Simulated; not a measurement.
# The cost of calculations on C5H8FN

C5H8FN (SMILES NC1C=CC(F)C1) has 15 atoms, and is taken here as neutral and with spin multiplicity 1. A run at the CCSD(T)/def2-SVP level (138 basis functions) needed 31 s, on 4 threads of an Arm Neoverse V1. Every run below took under a minute.

Neighbour distances include: C–F 1.40 Å, C–N 1.47 Å, C–C 1.34 to 1.55 Å, N–H 1.02 Å. Single points, run with an electronic-structure code. Each one ran with 4 threads of an Arm Neoverse V1.
- MP2 (def2-TZVPP, 329 functions; 7 frozen orbitals): 9.0 s; energy −349.27504 hartree, correlation energy −1.28029 hartree
- CCSD(T) (def2-SVP, 138 functions; 7 frozen orbitals): 31 s; energy −348.71265 hartree, correlation energy −1.12088 hartree

No cost ratio is given, since the runs differ in settings.

Another geometry was used too. Neighbour distances include: C–F 1.39 Å, C–N 1.45 Å, C–C 1.32 to 1.54 Å, N–H 1.01 to 1.02 Å. Single point, run with an electronic-structure code. Settings: def2-SVP (138 functions); no search from other starts. r²SCAN-D4 took 2.1 s on 4 threads of an Arm Neoverse V1. Result: energy −349.45774 hartree.

The CCSD(T)/def2-SVP run was launched with `dft run input.yaml --threads 4 --pin off --max-ram 7830MiB --events-out events.jsonl --progress --plain --runs-dir runs`.

Times are wall-clock times, each measured once on a shared host, where other jobs can slow it. The times of the program are those of a development build of December 2026. Unless noted, its times include a search for a lower state from other starts. The results hold for the settings shown, and need not be converged.
